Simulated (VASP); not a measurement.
# TiSn3O8 at 3 levels of theory: results, times and hardware

The system is an interface cell of composition TiSn3O8. A run at the HSE06 level (12 atoms, 4×4×1 k mesh) needed 47 min in VASP, with 1 MPI rank on an AMD EPYC (Zen 5).

Cell: 12 atoms, edges of 4.591, 4.591 and 6.448 Å, angles of 90°. Single points with forces and stress, run with VASP 6.6.1. Settings: no spin polarisation. Each run used 1 MPI rank on an AMD EPYC (Zen 5).
- PBEsol (plane waves to 520 eV with PAW (O, Sn_d, Ti_sv); 5×5×2 mesh; also fields on a grid): 2.2 min; gap 2.00 eV, largest force 0.020 eV/Å
- r²SCAN (plane waves to 580 eV with PAW (O, Sn_d, Ti_sv); 4×4×1 mesh): 3.9 min; gap 2.57 eV, largest force 0.325 eV/Å
- HSE06 (plane waves to 520 eV with PAW (O, Sn_d, Ti_sv); 4×4×1 mesh; PRECFOCK = Fast): 47 min; gap 3.86 eV, largest force 0.313 eV/Å

No ratio to PBEsol is drawn for r²SCAN or HSE06, since the runs differ in settings. The times of r²SCAN and HSE06 include a first step with PBE, which took 59 s and 58 s.

Each step of the HSE06 run was launched with `mpirun -np 1 vasp_std > vasp.out`.

Each time is the wall time of a single run on a shared host, where other jobs can slow it. Gaps lie between the cell's highest filled and lowest empty level on the k mesh. The 4×4×1 mesh is coarse, and a denser one would cost more. The results hold for the settings shown, and need not be converged.
